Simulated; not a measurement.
# Timings for CH2BClFNa: HF and r²SCAN

CH2BClFNa has 7 atoms, and is taken here as neutral and with spin multiplicity 1. A run at the r²SCAN-D4/def2-SVP level (85 basis functions) needed 5.7 s, on 1 thread of an AMD EPYC (Zen 3). Every run below took under ten seconds.

Neighbour distances include: Na–Cl 2.45 Å, B–Cl 1.64 Å, Na–F 1.74 Å, B–C 1.38 Å. Single points, run with an electronic-structure code. Each run used 1 thread of an AMD EPYC (Zen 3).
- r²SCAN-D4 (def2-SVP, 85 functions; no search from other starts): 5.7 s; energy −786.00696 hartree
- HF (STO-3G, 35 functions): 0.56 s; energy −775.28965 hartree

No ratio is drawn from the two times, since the runs differ in settings.

The r²SCAN-D4/def2-SVP run was launched with `dft run input.yaml --threads 1 --pin off --max-ram 2610MiB --events-out events.jsonl --progress --plain --runs-dir runs`.

Each time is the wall time of a single run on a host shared with other jobs, which makes it rough. The times of the program are those of a development build of December 2026. Unless noted, its times include a search for a lower state from other starts. The results hold for the settings shown, and need not be converged.
